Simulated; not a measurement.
# How long does HSE06 take for CuSi15C16?

The system is a supercell of composition CuSi15C16 with a charge of +1 per cell. A run at the HSE06 level (32 atoms, 1×1×1 shifted k mesh) finished in 45 s, on 8 threads of an AMD EPYC 9R45 (Zen 5), building on an earlier run. Every run below took under a minute.

Cell: 32 atoms, edges of 7.586 Å, angles of 109.5°, 10.50 Å³ per atom. Single points with forces, run with an electronic-structure code. Settings: a 1×1×1 shifted k mesh; spin-polarised; total moment held. Each run used 8 threads of an AMD EPYC 9R45 (Zen 5).
- PBE (plane waves to 550 eV with PAW (an earlier set)): 2.4 s; gap 0.11 eV, largest force 0.016 eV/Å, net moment 2.00 μB
- r²SCAN (plane waves to 500 eV with PAW (an earlier set)): 3.4 s; gap 0.19 eV, largest force 0.043 eV/Å, net moment 2.00 μB
- HSE06 (plane waves to 420 eV with PAW (an earlier set); started from an earlier run; also populations, field gradients and analysis of states): 45 s; largest force 0.427 eV/Å

No ratio to PBE is drawn for r²SCAN or HSE06, since the runs differ in settings. At one k point in this cell, the results of HSE06 may be off.

The HSE06 run was launched with `dft run input.yaml --threads 8 --pin off --max-ram 18841MiB --backend cpu --events-out ev --progress --plain --runs-dir out`.

Each time is the wall time of a single run on a shared host, where other jobs can slow it. The times of the program are those of a development build of December 2026. With spin, its times can include a search for a lower state. Gaps lie between the cell's highest filled and lowest empty level on the k mesh. The 1×1×1 mesh is coarse, and a denser one would cost more. Results belong to these settings; their convergence is not shown here.
